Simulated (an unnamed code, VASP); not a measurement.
# The cost of calculations on SnSi5

The system is a crystal of composition SnSi5. A run at the HSE06 level (6 atoms, 6×6×2 k mesh) took 87 s in the unnamed code, on 4 threads of an Arm Neoverse V2.

Cell: 6 atoms, space group P3m1, edges of 3.981, 3.981 and 9.777 Å, angles of 90°, 90° and 120°, 22.37 Å³ per atom. Single points with forces, stress and bands on a path, computed with the unnamed code. Settings: no spin polarisation. Each one ran with 4 threads of an Arm Neoverse V2.
- PBE (plane waves to 420 eV with PAW; 12×12×4 mesh): 9.9 s; gap 0.10 eV, pressure 1.4 GPa, largest force 0.090 eV/Å
- r²SCAN (plane waves to 500 eV with PAW; 12×12×4 mesh): 17 s; gap 0.25 eV, pressure 0.0 GPa, largest force 0.011 eV/Å
- HSE06 (plane waves to 420 eV with PAW; 6×6×2 mesh): 87 s; gap 0.66 eV, pressure −0.3 GPa, largest force 0.034 eV/Å

No ratio to PBE is drawn for r²SCAN or HSE06, since the runs differ in settings.

Starting cell: 6 atoms, space group P3m1, edges of 4.001, 4.001 and 9.851 Å, angles of 90°, 90° and 120°, 22.76 Å³ per atom. Relaxation of cell and atoms, run with VASP 6.6.1. Settings: plane waves to 550 eV with PAW (Si, Sn_d); a 6×6×2 k mesh; no spin polarisation; r²SCAN with 1 MPI rank on an Intel Xeon. Result: relaxed volume 22.32 Å³/atom, gap 0.33 eV.

r²SCAN includes a first relaxation with PBE.

The HSE06 run was launched with `dft run input.yaml --threads 4 --pin off --max-ram 6451MiB --backend cpu --events-out ev --progress --plain --runs-dir out`.

Times are wall-clock times, each measured once on a shared host, where other jobs can slow it. The unnamed code was a development build of December 2026, and later builds may differ in speed. Gaps are read on the k mesh, which can miss the band edges. The results hold for the settings shown, and need not be converged.
